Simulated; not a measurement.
# CH2ClFSi at 6 levels of theory: results, times and hardware

CH2ClFSi has 6 atoms, and is taken here as neutral and with spin multiplicity 1. A run at the CCSD(T)/def2-TZVPP level (174 basis functions) needed 31 s, on 2 threads of an Arm Neoverse V2. Every run below took under a minute.

Neighbour distances include: Si–F 1.59 Å, C–Cl 1.70 Å, Si–C 1.69 Å, Cl–H 1.35 Å. Single points, computed with an electronic-structure code. Settings: def2-TZVPP (174 functions). Hardware for each run: 2 threads of an Arm Neoverse V2.
- PBE-D4: 1.5 s; energy −888.31192 hartree
- r²SCAN-D4: 3.0 s; energy −888.66314 hartree
- B3LYP-D4: 2.0 s; energy −888.82392 hartree
- PBE0-D4: 2.1 s; energy −888.36579 hartree, HOMO–LUMO gap 4.71 eV
- ωB97M-V: 7.0 s; energy −888.69258 hartree
- CCSD(T) (12 frozen orbitals): 31 s; energy −887.60573 hartree, correlation energy −0.79459 hartree

At the same numerical settings on the same kind of machine, r²SCAN-D4 took about 2.0 times as long as PBE-D4, ωB97M-V about 4.7 times and CCSD(T) about 20 times.

The CCSD(T) run was launched with `dft run in.yaml --threads 2 --pin off --events-out ev --progress --plain --max-ram 4352MiB`.

Each time is the wall time of a single run on a shared host, where other jobs can slow it. The times of the program are those of a development build of December 2026. Unless noted, its times include a search for a lower state from other starts. Results belong to these settings; their convergence is not shown here.
